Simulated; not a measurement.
# Timings for C3H7GeNO: r²SCAN, CCSD(T) and more

C3H7GeNO (SMILES O=[C]1NC[CH2][GeH2]1) has 13 atoms, and is taken here as neutral and with spin multiplicity 1. A run at the CCSD(T)/def2-SVP level (137 basis functions) needed 24 s, on 4 threads of an Arm Neoverse V2. Every run below took under a minute.

Neighbour distances include: Ge–C 1.97 to 2.01 Å, C–O 1.22 Å, C–N 1.37 to 1.46 Å, C–C 1.54 Å. Single points, computed with an electronic-structure code. Hardware for each run: 4 threads of an Arm Neoverse V2.

| Method | Basis | Energy (hartree) | Correlation energy (hartree) | Wall time | Notes |
| --- | --- | --- | --- | --- | --- |
| MP2 | def2-TZVPP (301 functions) | −2323.63981 | −1.18918 | 6.6 s | 14 frozen orbitals |
| CCSD(T) | def2-SVP (137 functions) | −2322.95828 | −1.05544 | 24 s | 14 frozen orbitals |

No cost ratio is given, since the runs differ in settings.

Another geometry was used too. Neighbour distances include: Ge–C 1.99 to 2.00 Å, C–O 1.21 Å, C–N 1.35 to 1.45 Å, C–C 1.53 Å. Single point, computed with an electronic-structure code. Settings: def2-SVP (137 functions); no search from other starts. r²SCAN-D4 took 1.7 s on 4 threads of an Arm Neoverse V2. Result: energy −2324.92407 hartree.

The CCSD(T)/def2-SVP run was launched with `dft run input.yaml --threads 4 --pin off --max-ram 7830MiB --events-out events.jsonl --progress --plain --runs-dir runs`.

Times are wall-clock times, each measured once on a shared host, where other jobs can slow it. The times of the program are those of a development build of December 2026. Unless noted, its times include a search for a lower state from other starts. Results belong to these settings; their convergence is not shown here.
